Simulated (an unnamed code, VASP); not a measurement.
The cost of calculations on Rb3P3Te

The system is a crystal of composition Rb3P3Te. A relaxation of cell and atoms at the r²SCAN+rVV10 level (7 atoms, 4×4×4 k mesh) took 33 min in VASP, with 1 MPI rank on an Intel Xeon.

Starting cell: 7 atoms, space group Pm-3m, edges of 6.736 Å, angles of 90°, 43.66 Å³ per atom. Relaxation of cell and atoms, computed with VASP 6.6.1. Settings: plane waves to 550 eV with PAW (P, Rb_sv, Te); a 4×4×4 k mesh; no spin polarisation. r²SCAN+rVV10 took 33 min with 1 MPI rank on an Intel Xeon. Result: relaxed volume 45.75 Å³/atom, no gap.

The time of r²SCAN+rVV10 includes a first relaxation with PBE, which took 6.1 min.

Starting cell: 7 atoms, space group Pm-3m, edges of 6.608 Å, angles of 90°, 41.22 Å³ per atom. Relaxation of cell and atoms, computed with the unnamed code. Settings: plane waves to 420 eV with PAW; a 4×4×4 k mesh; no spin polarisation; PBEsol. Result: relaxed volume 43.66 Å³/atom, no gap.

Each step of the r²SCAN+rVV10 run was launched with:
    mpirun -np 1 vasp_std > vasp.out

Each time is the wall time of a single run on a shared host, where other jobs can slow it. The unnamed code was a development build of December 2026. Results belong to these settings; their convergence is not shown here.
